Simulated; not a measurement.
# How long does r²SCAN take for YbPt2Si2?

The system is a crystal of composition YbPt2Si2. A relaxation at fixed volume at the r²SCAN level (5 atoms, 10×10×10 k mesh) finished in 48 s, on 8 threads of an Arm Neoverse V1. Every run below took under a minute.

Starting cell: 5 atoms, space group I4/mmm, edges of 5.962 Å, angles of 140.7°, 140.7° and 56.7°, 16.84 Å³ per atom. Relaxations at fixed volume, computed with an electronic-structure code. Settings: a 10×10×10 k mesh; no spin polarisation.
- PBEsol (plane waves to 420 eV with PAW): 18 s on 8 threads of an Arm Neoverse V2; no gap
- r²SCAN (plane waves to 500 eV with PAW): 48 s on 8 threads of an Arm Neoverse V1; no gap

No ratio is drawn from the two times, since the runs differ in hardware and settings.

The r²SCAN run was launched with `dft run input.yaml --threads 8 --pin off --max-ram 15360MiB --backend cpu --events-out ev --progress --plain --runs-dir out`.

Each time is the wall time of a single run on a shared host, where other jobs can slow it. The program was a development build of December 2026, and later builds may differ in speed. The results hold for the settings shown, and need not be converged.
